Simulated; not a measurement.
# W7 at 2 levels of theory: results, times and hardware

The system is a slab of composition W7. A run at the r²SCAN level (7 atoms, 15×15×1 k mesh) needed 54 s, on 2 threads of an Intel Xeon at 2.3 GHz. Every run below took under five minutes.

Starting cell: 7 atoms, edges of 3.154, 2.732 and 29.383 Å, angles of 90°, 90° and 54.7°. Relaxation of the atoms, run with an electronic-structure code. Settings: plane waves to 420 eV with PAW (an earlier set); a 15×15×1 k mesh; no spin polarisation. PBEsol took 2.3 min on 2 threads of an Intel Xeon at 2.3 GHz. Result: no gap.

Another structure of this composition: 7 atoms, edges of 3.170, 2.745 and 29.447 Å, angles of 90°, 90° and 54.7°. Single point with forces, run with an electronic-structure code. Settings: plane waves to 500 eV with PAW (an earlier set); a 15×15×1 k mesh; no spin polarisation. r²SCAN took 54 s on 2 threads of an Intel Xeon at 2.3 GHz. Result: no gap, largest force 0.720 eV/Å.

The forces show that the atoms are well away from equilibrium.

The r²SCAN run was launched with `dft run input.yaml --threads 2 --pin off --max-ram 4096MiB --backend cpu --events-out ev --progress --plain --runs-dir out`.

Each time is the wall time of a single run on a shared host, where other jobs can slow it. The program was a development build of December 2026, and later builds may differ in speed. The results hold for the settings shown, and need not be converged.
